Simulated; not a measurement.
# What HF and r²SCAN cost for C2HFLi

C2HFLi has 5 atoms, and is taken here with a charge of +1 and with spin multiplicity 1. A run at the r²SCAN-D4/def2-SVP level (56 basis functions) needed 1.5 s, on 1 thread of an Intel Xeon Platinum 8488C (Sapphire Rapids). Every run below took under ten seconds.

Neighbour distances include: C–F 1.32 Å, C–C 1.19 Å, Li–F 1.77 Å, Li–C 2.52 Å. Single points, computed with an electronic-structure code. Hardware for each run: 1 thread of an Intel Xeon Platinum 8488C (Sapphire Rapids).

| Method | Basis | Energy (hartree) | Wall time | Notes |
| --- | --- | --- | --- | --- |
| r²SCAN-D4 | def2-SVP (56 functions) | −183.60430 | 1.5 s | no search from other starts |
| HF | STO-3G (21 functions) | −180.50611 | 0.20 s |  |

No ratio is drawn from the two times, since the runs differ in settings.

The r²SCAN-D4/def2-SVP run was launched with `dft run input.yaml --threads 1 --pin off --max-ram 2610MiB --events-out events.jsonl --progress --plain --runs-dir runs`.

Each time is the wall time of a single run on a host shared with other jobs, which makes it rough. The times of the program are those of a development build of December 2026. Unless noted, its times include a search for a lower state from other starts. Results belong to these settings; their convergence is not shown here.
